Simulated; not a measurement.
NaScSe2: results and run times by method

The system is a crystal of composition NaScSe2. A run at the r²SCAN level (8 atoms, 12×12×2 k mesh) needed 37 s, on 1 thread of an Intel Xeon Platinum 8488C (Sapphire Rapids).

Starting cell: 8 atoms, space group P6_3/mmc, edges of 3.848, 3.848 and 14.623 Å, angles of 90°, 90° and 120°, 23.44 Å³ per atom. Relaxation of cell and atoms, run with an electronic-structure code. Settings: plane waves to 420 eV with PAW; a 12×12×2 k mesh; no spin polarisation. PBE took 94 s on 1 thread of an Intel Xeon Platinum 8488C (Sapphire Rapids). Result: relaxed volume 23.39 Å³/atom, gap 1.34 eV.

Another cell: 8 atoms, space group P6_3/mmc, edges of 3.844, 3.844 and 14.625 Å, angles of 90°, 90° and 120°, 23.39 Å³ per atom. Single point with forces and stress, computed with an electronic-structure code. Settings: plane waves to 500 eV with PAW; a 12×12×2 k mesh; no spin polarisation. r²SCAN took 37 s on 1 thread of an Intel Xeon Platinum 8488C (Sapphire Rapids). Result: gap 1.69 eV, pressure −0.9 GPa, largest force 0.009 eV/Å.

The r²SCAN run was launched with:
    dft run input.yaml --threads 1 --pin off --max-ram 2560MiB --backend cpu --events-out ev --progress --plain --runs-dir out

Each time is the wall time of a single run on a shared host, where other jobs can slow it. The program was a development build of December 2026, and later builds may differ in speed. Gaps are read on the k mesh, which can miss the band edges. The results hold for the settings shown, and need not be converged.
